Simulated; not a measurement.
# What PBE and CCSD(T) cost for C6H5S

C6H5S (SMILES [S]c1ccccc1) has 12 atoms, and is taken here as neutral and with spin multiplicity 2. A run at the CCSD(T)/aug-cc-pVTZ level (430 basis functions) needed 1.7 h, on 8 threads of an Intel Xeon Platinum 8375C (Ice Lake).

Neighbour distances: C–S 1.71 Å, C–C 1.38 to 1.41 Å, C–H 1.08 Å. Single points, computed with an electronic-structure code. Settings: unrestricted.

| Method | Basis | Energy (hartree) | Correlation energy (hartree) | Wall time | Hardware |
| --- | --- | --- | --- | --- | --- |
| LDA | def2-TZVPD (313 functions) | −626.39601 | – | 18 s | 4 threads, Intel Xeon Platinum 8259CL (Cascade Lake) |
| PBE | def2-TZVPD (313 functions) | −629.43060 | – | 29 s | 4 threads, Intel Xeon Platinum 8259CL (Cascade Lake) |
| r²SCAN | def2-TZVPD (313 functions) | −629.74104 | – | 94 s | 4 threads, Intel Xeon Platinum 8259CL (Cascade Lake) |
| HF | def2-TZVPD (313 functions) | −627.73958 | – | 80 s | 4 threads, Intel Xeon Platinum 8259CL (Cascade Lake) |
| B3LYP | def2-TZVPD (313 functions) | −629.92568 | – | 73 s | 4 threads, Intel Xeon Platinum 8259CL (Cascade Lake) |
| ωB97M-V | def2-TZVPD (313 functions) | −629.78580 | – | 88 s | 4 threads, Intel Xeon Platinum 8259CL (Cascade Lake) |
| ωB97X-V | def2-TZVPD (313 functions) | −629.77143 | – | 84 s | 4 threads, Intel Xeon Platinum 8259CL (Cascade Lake) |
| MP2 | aug-cc-pVTZ (430 functions) | −628.80008 | −1.05849 | 78 s | 8 threads, Intel Xeon Platinum 8488C (Sapphire Rapids) |
| CCSD(T) | aug-cc-pVTZ (430 functions) | −628.92787 | −1.18627 | 1.7 h | 8 threads, Intel Xeon Platinum 8375C (Ice Lake) |

No ratio to PBE/def2-TZVPD is drawn for the higher levels, because of different hardware or settings or searches for a lower state. ⟨S²⟩ of the unrestricted determinant reaches 1.29, against 0.75 for a pure spin state.

The CCSD(T)/aug-cc-pVTZ run was launched with `dft run input.yaml --threads 8 --pin off --max-ram 45056MiB --backend cpu --events-out ev --progress --plain --runs-dir out`.

Times are wall-clock times, each measured once on a shared host, where other jobs can slow it. The program was a development build of December 2026, and later builds may differ in speed. Unless noted, its times include a search for a lower state from other starts. The results hold for the settings shown, and need not be converged.
